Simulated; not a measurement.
# What HF and r²SCAN cost for CH5FGa

CH5FGa has 8 atoms, and is taken here with a charge of −1 and with spin multiplicity 1. A run at the r²SCAN-D4/def2-SVPD level (121 basis functions) finished in 1.5 s, on 2 threads of an Intel Xeon at 2.7 GHz. Every run below took under ten seconds.

Neighbour distances: Ga–F 1.85 Å, Ga–C 1.96 Å, Ga–H 1.72 Å, C–H 1.12 Å. No bond of normal length joins CH3FGa, H and H, which come within 0.79 Å. Single points, computed with an electronic-structure code. Each one ran with 2 threads of an Intel Xeon at 2.7 GHz.
- r²SCAN-D4 (def2-SVPD, 121 functions; no search from other starts): 1.5 s; energy −2065.37316 hartree
- HF (STO-3G, 33 functions): 0.23 s; energy −2038.90878 hartree

No cost ratio is given, since the runs differ in settings.

The r²SCAN-D4/def2-SVPD run was launched with `dft run input.yaml --threads 2 --pin off --max-ram 4350MiB --events-out events.jsonl --progress --plain --runs-dir runs`.

Times are wall-clock times, each measured once on a shared host, where other jobs can slow it. The program was a development build of December 2026, and later builds may differ in speed. Unless noted, its times include a search for a lower state from other starts. Results belong to these settings; their convergence is not shown here.
